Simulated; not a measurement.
# CH4AlB2Cl: results and run times by method

CH4AlB2Cl (SMILES Cl[B]1B[CH2][AlH]1) has 9 atoms, and is taken here as neutral and with spin multiplicity 1. A geometry optimisation at the CAM-B3LYP-D4/def2-SVP level (98 basis functions) took 41 s, on 2 threads of an Intel Xeon Platinum 8488C (Sapphire Rapids).

Neighbour distances at the start include: B–Cl 1.85 Å, Al–C 1.98 Å, Al–B 2.04 Å, B–C 1.60 Å. Geometry optimisations, computed with an electronic-structure code. Settings: def2-SVP (98 functions).
- PBE-D4: 24 s on 2 threads of an Intel Xeon Platinum 8581C (Emerald Rapids); energy −792.06333 hartree, dipole 1.30 D
- CAM-B3LYP-D4: 41 s on 2 threads of an Intel Xeon Platinum 8488C (Sapphire Rapids); energy −792.47397 hartree, dipole 1.50 D

No ratio is drawn from the two times, since the runs differ in hardware and settings.

The CAM-B3LYP-D4 run was launched with `dft run input.yaml --threads 2 --pin off --max-ram 3072MiB --backend cpu --events-out ev --progress --plain --runs-dir out`.

Each time is the wall time of a single run on a host shared with other jobs, which makes it rough. The program was a development build of December 2026, and later builds may differ in speed. Unless noted, its times include a search for a lower state from other starts. The results hold for the settings shown, and need not be converged.
